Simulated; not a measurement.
# GaAlH3OCl: results and run times by method

GaAlH3OCl has 7 atoms, and is taken here with a charge of +1 and with spin multiplicity 2. A run at the CCSD(T)/def2-SVP level (97 basis functions) needed 15 s, on 2 threads of an Arm Neoverse V2.

Neighbour distances include: Ga–Cl 2.53 Å, Al–Cl 2.35 Å, Al–O 1.99 Å, Al–H 1.59 Å. Single points, computed with an electronic-structure code. Settings: unrestricted. Each run used 2 threads of an Arm Neoverse V2.

| Method | Basis | Energy (hartree) | Correlation energy (hartree) | Wall time | Notes |
| --- | --- | --- | --- | --- | --- |
| PBE0 | def2-TZVPD (210 functions) | −2703.79502 | – | 10 s | also forces |
| MP2 | def2-TZVPP (205 functions) | −2701.89144 | −0.68734 | 15 s | 20 frozen orbitals |
| CCSD(T) | def2-SVP (97 functions) | −2701.22052 | −0.59928 | 15 s | 20 frozen orbitals |

No ratio to PBE0/def2-TZVPD is drawn for MP2/def2-TZVPP or CCSD(T)/def2-SVP, since the runs differ in settings.

Another geometry was used too. Neighbour distances include: Ga–Cl 2.35 Å, Al–Cl 2.19 Å, Al–O 1.91 Å, Al–H 1.58 Å. Single point, run with an electronic-structure code. Settings: def2-SVP (97 functions); unrestricted; no search from other starts. r²SCAN-D4 took 2.8 s on 2 threads of an Arm Neoverse V2. Result: energy −2703.69945 hartree.

The CCSD(T)/def2-SVP run was launched with `dft run input.yaml --threads 2 --pin off --max-ram 4350MiB --events-out events.jsonl --progress --plain --runs-dir runs`.

Times are wall-clock times, each measured once on a shared host, where other jobs can slow it. The program was a development build of December 2026, and later builds may differ in speed. Unless noted, its times include a search for a lower state from other starts. The results hold for the settings shown, and need not be converged.
